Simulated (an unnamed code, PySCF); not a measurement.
Si3NH7O: results and run times by method

Si3NH7O (SMILES O[Si]N([SiH3])[SiH3]) has 12 atoms, and is taken here as neutral and with spin multiplicity 1. A run at the CCSD(T)/def2-TZVPP level (286 basis functions) took 57 s in the unnamed code, on 4 threads of an Intel Xeon 6975P-C (Granite Rapids).

Neighbour distances: Si–O 1.64 Å, Si–N 1.74 to 1.76 Å, Si–H 1.48 to 1.49 Å, O–H 0.96 Å. Single points, computed with the unnamed code. Each one ran with 4 threads of an Intel Xeon 6975P-C (Granite Rapids).

Method        Basis                       Energy (hartree)  Correlation energy (hartree)  HOMO–LUMO gap (eV)  Dipole (D)  Wall time  Notes
LDA           def2-TZVPP (286 functions)  −998.32930        –                             3.81                –           0.90 s
BLYP-D4       def2-TZVPP (286 functions)  −1002.81767       –                             3.89                –           1.3 s
B97M-V        def2-TZVPP (286 functions)  −1002.57979       –                             4.27                –           4.4 s
r²SCAN-D4     def2-TZVPP (286 functions)  −1002.68588       –                             4.16                1.95        3.0 s      also forces
CAM-B3LYP-D4  def2-TZVPP (286 functions)  −1002.81752       –                             8.14                –           2.6 s
HSE06-D4      def2-TZVPP (286 functions)  −1002.29911       –                             4.98                –           2.4 s
PBE0-D4       def2-TZVPP (286 functions)  −1002.32594       –                             5.75                –           2.2 s
PBE-QIDH      def2-TZVPP (286 functions)  −1002.04619       –                             –                   –           4.1 s      17 frozen orbitals
MP2           def2-QZVPP (534 functions)  −1001.27007       −0.86761                      –                   –           18 s       17 frozen orbitals
RPA@PBE       def2-TZVPP (286 functions)  −1001.68167       −1.39003                      –                   –           3.8 s      17 frozen orbitals
CCSD(T)       def2-TZVPP (286 functions)  −1001.26273       −0.89449                      –                   –           57 s       17 frozen orbitals

With matching settings and hardware, PBE-QIDH/def2-TZVPP took about 3.1 times as long as BLYP-D4/def2-TZVPP, RPA@PBE/def2-TZVPP about 2.9 times and CCSD(T)/def2-TZVPP about 44 times. No ratio to BLYP-D4/def2-TZVPP is drawn for r²SCAN-D4/def2-TZVPP or MP2/def2-QZVPP, since the runs differ in settings.

Neighbour distances: Si–O 1.64 Å, Si–N 1.74 to 1.76 Å, Si–H 1.48 to 1.49 Å, O–H 0.96 Å. Single points, computed with PySCF 2.14.0. Each run used 1 thread of an Intel Xeon at 2.7 GHz.

Method   Basis                     Energy (hartree)  Correlation energy (hartree)  HOMO–LUMO gap (eV)  Dipole (D)  Notes
r²SCAN   pcseg-1 (117 functions)   −1002.51117       –                             4.21                2.22        also forces
HF       def2-SVP (117 functions)  −999.88588        –                             11.58               2.11        also forces
PBE0     def2-SVP (117 functions)  −1001.83783       –                             5.86                2.04        also forces
MP2      def2-SVP (117 functions)  −1000.52429       −0.63841                      –                   –           17 frozen orbitals; also forces
CCSD(T)  def2-SVP (117 functions)  −1000.60526       −0.71938                      –                   –           17 frozen orbitals

MP2/def2-SVP gives 89 % of the correlation energy of CCSD(T)/def2-SVP.

The CCSD(T)/def2-TZVPP run was launched with:
    dft run in.yaml --threads 4 --pin off --events-out ev --progress --plain --max-ram 10444MiB

Each time is the wall time of a single run on a shared host, where other jobs can slow it. The times of the unnamed code are those of a development build of December 2026. Unless noted, its times include a search for a lower state from other starts. Results belong to these settings; their convergence is not shown here.
